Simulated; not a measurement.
# How long does r²SCAN take for ZnB2NH3?

ZnB2NH3 has 7 atoms, and is taken here as neutral and with spin multiplicity 1. A run at the r²SCAN-D4/def2-SVP level (88 basis functions) finished in 2.4 s, on 2 threads of an Intel Xeon at 2.5 GHz (Skylake/Cascade Lake). Every run below took under ten seconds.

Neighbour distances include: Zn–B 2.19 Å, B–N 1.39 to 1.44 Å, B–B 1.58 Å, N–H 1.01 Å. Single points, run with an electronic-structure code. Each one ran with 2 threads of an Intel Xeon at 2.5 GHz (Skylake/Cascade Lake).

| Method | Basis | Energy (hartree) | HOMO–LUMO gap (eV) | Wall time | Notes |
| --- | --- | --- | --- | --- | --- |
| r²SCAN-D4 | def2-SVP (88 functions) | −1885.20309 | 3.33 | 2.4 s | no search from other starts |
| HF | STO-3G (36 functions) | −1861.42256 | – | 2.4 s |  |

No ratio is drawn from the two times, since the runs differ in settings.

The r²SCAN-D4/def2-SVP run was launched with `dft run input.yaml --threads 2 --pin off --max-ram 4350MiB --events-out events.jsonl --progress --plain --runs-dir runs`.

Each time is the wall time of a single run on a shared host, where other jobs can slow it. The times of the program are those of a development build of December 2026. Unless noted, its times include a search for a lower state from other starts. Results belong to these settings; their convergence is not shown here.
